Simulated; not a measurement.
Timings for C4H8OSi: r²SCAN, CCSD(T) and more

C4H8OSi (SMILES C=CC1OC1[SiH3]) has 14 atoms, and is taken here as neutral and with spin multiplicity 1. A run at the CCSD(T)/def2-SVP level (128 basis functions) finished in 9.0 s, on 2 threads of an Intel Xeon 6975P-C (Granite Rapids). Every run below took under ten seconds.

Neighbour distances include: Si–C 1.89 Å, C–O 1.41 to 1.44 Å, C–C 1.34 to 1.49 Å, Si–H 1.49 to 1.50 Å. Single points, run with an electronic-structure code. Each run used 2 threads of an Intel Xeon 6975P-C (Granite Rapids).

Method   Basis                       Energy (hartree)  Correlation energy (hartree)  Wall time  Notes
MP2      def2-TZVPP (309 functions)  −520.95668        −1.01426                      8.4 s      10 frozen orbitals
CCSD(T)  def2-SVP (128 functions)    −520.49085        −0.91477                      9.0 s      10 frozen orbitals

No ratio is drawn from the two times, since the runs differ in settings.

Another geometry was used too. Neighbour distances include: Si–C 1.89 Å, C–O 1.40 to 1.41 Å, C–C 1.32 to 1.48 Å, Si–H 1.46 Å. Single point, run with an electronic-structure code. Settings: def2-SVP (128 functions); no search from other starts. r²SCAN-D4 took 1.4 s on 2 threads of an Intel Xeon 6975P-C (Granite Rapids). Result: energy −521.44838 hartree, HOMO–LUMO gap 5.37 eV.

The CCSD(T)/def2-SVP run was launched with:
    dft run input.yaml --threads 2 --pin off --max-ram 5220MiB --events-out events.jsonl --progress --plain --runs-dir runs

Each time is the wall time of a single run on a shared host, where other jobs can slow it. The times of the program are those of a development build of December 2026. Unless noted, its times include a search for a lower state from other starts. Results belong to these settings; their convergence is not shown here.
